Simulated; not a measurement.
# ZrN3H8OF at 2 levels of theory: results, times and hardware

ZrN3H8OF has 14 atoms, and is taken here as neutral and with spin multiplicity 1. A geometry optimisation at the PBE0-D4/def2-SVP level (141 basis functions) took 93 s, on 4 threads of an Arm Neoverse V2.

Neighbour distances at the start include: Zr–O 1.93 Å, Zr–N 2.03 to 2.17 Å, F–H 0.93 Å, O–H 0.96 Å. No bond of normal length joins ZrN3H7O and HF, which come within 2.25 Å. Geometry optimisation, run with an electronic-structure code. Settings: def2-SVP (141 functions); core potential. PBE0-D4 took 93 s on 4 threads of an Arm Neoverse V2. Result: energy −390.80330 hartree, dipole 3.51 D.

Neighbour distances at the start include: Zr–O 2.04 Å, Zr–N 2.05 Å, F–H 0.93 Å, O–H 0.97 Å. No bond of normal length joins ZrN3H7O and HF, which come within 2.20 Å. Geometry optimisation, run with an electronic-structure code. Settings: def2-SVP (141 functions); core potential. PBE took 70 s on 4 threads of an Arm Neoverse V2. Result: energy −390.78076 hartree, dipole 1.83 D.

The PBE0-D4 run was launched with `dft run input.yaml --threads 4 --pin off --max-ram 5120MiB --backend cpu --events-out ev --progress --plain --runs-dir out`.

Each time is the wall time of a single run on a shared host, where other jobs can slow it. The program was a development build of December 2026, and later builds may differ in speed. Unless noted, its times include a search for a lower state from other starts. The results hold for the settings shown, and need not be converged.
